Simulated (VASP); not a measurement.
# What LDA and r²SCAN cost for Sr2TaBO6

The system is a crystal of composition Sr2TaBO6. A run at the r²SCAN level (10 atoms, 5×5×5 k mesh) took 7.2 min in VASP, with 1 MPI rank on an Intel Xeon (Emerald Rapids).

Cell: 10 atoms, space group I4/m, edges of 5.404, 5.404 and 5.407 Å, angles of 60°, 60° and 90°, 11.17 Å³ per atom. Single points with forces and stress, computed with VASP 6.6.1. Settings: no spin polarisation.
- LDA (plane waves to 600 eV with PAW (B, O, Sr_sv, Ta_pv); 5×5×5 mesh): 2.3 min with 1 MPI rank on an Intel Xeon (Emerald Rapids); gap 3.68 eV, pressure −4.0 GPa, largest force 3.654 eV/Å
- revPBE (plane waves to 600 eV with PAW (B, O, Sr_sv, Ta_pv); 5×5×5 mesh): 2.4 min with 1 MPI rank on an Intel Xeon (Emerald Rapids); gap 3.63 eV, pressure 10.9 GPa, largest force 4.001 eV/Å
- r²SCAN (plane waves to 660 eV with PAW (B, O, Sr_sv, Ta_pv); 5×5×5 mesh): 7.2 min with 1 MPI rank on an Intel Xeon (Emerald Rapids); gap 4.08 eV, pressure 3.3 GPa, largest force 3.861 eV/Å
- r²SCAN (plane waves to 660 eV with PAW (B, O, Sr_sv, Ta_pv); 6×6×6 mesh): 17 min with 1 MPI rank on an AMD EPYC (Zen 5); gap 3.85 eV, pressure 3.3 GPa, largest force 3.861 eV/Å

No ratio to LDA is drawn for r²SCAN (5×5×5 mesh) or r²SCAN (6×6×6 mesh), since the runs differ in hardware or settings. The forces show that the atoms are well away from equilibrium. The times of r²SCAN (5×5×5 mesh) and r²SCAN (6×6×6 mesh) include a first step with PBE, which took 2.3 min and 4.2 min.

Each step of the r²SCAN (5×5×5 mesh) run was launched with `mpirun -np 1 vasp_std > vasp.out`.

Times are wall-clock times, each measured once on a shared host, where other jobs can slow it. Gaps are read on the k mesh, which can miss the band edges. Results belong to these settings; their convergence is not shown here.
